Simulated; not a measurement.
# The cost of calculations on C12H4AuF21S

C12H4AuF21S (SMILES FC(F)(F)C(F)(F)C(F)(F)C(F)(F)C(F)(F)C(F)(F)C(F)(F)C(F)(F)C(F)(F)C(F)(F)CC[S][Au]) has 39 atoms, and is taken here as neutral and with spin multiplicity 1. A run at the RPA@PBE/def2-SVP level (532 basis functions) took 22 s, on one NVIDIA H100 GPU and 2 threads of an AMD EPYC 7R13 (Zen 3), building on an earlier run. Every run below took under a minute.

Neighbour distances include: Au–S 2.28 Å, C–S 1.83 Å, C–F 1.34 to 1.37 Å, C–C 1.52 to 1.58 Å. Single points, run with an electronic-structure code. Settings: def2-SVP (532 functions); no search from other starts; core potential; started from an earlier run. Each run used one NVIDIA H100 GPU and 2 threads of an AMD EPYC 7R13 (Zen 3).

| Method | Energy (hartree) | Correlation energy (hartree) | HOMO–LUMO gap (eV) | Dipole (D) | Wall time | Notes |
| --- | --- | --- | --- | --- | --- | --- |
| PBE-D4 | −3085.67234 | – | 1.44 | – | 12 s | density fitting |
| B97M-V | −3087.28937 | – | 1.81 | – | 21 s | density fitting |
| r²SCAN-D4 | −3087.17171 | – | 1.81 | 2.73 | 15 s | density fitting; also forces |
| HSE06-D4 | −3085.52954 | – | 2.64 | – | 19 s | density fitting |
| PBE0-D4 | −3085.64278 | – | 3.40 | – | 9.0 s | density fitting |
| MP2 | −3080.96948 | −5.91923 | – | – | 21 s | 38 frozen orbitals |
| RPA@PBE | −3083.32955 | −8.64840 | – | – | 22 s | 38 frozen orbitals |

No ratio to PBE-D4 is drawn for the higher levels, because of different settings or a start from an earlier run. A busy host probably lengthened the runs of HSE06-D4 and MP2.

The RPA@PBE run was launched with `dft run in.yaml --threads 2 --pin off --events-out ev --progress --plain --max-ram 32768MiB --backend cuda --devices 0, --max-vram 18GiB`.

Each time is the wall time of a single run on a host shared with other jobs, which makes it rough. Other jobs may have used the GPU too. The program was a development build of December 2026, and later builds may differ in speed. Results belong to these settings; their convergence is not shown here.
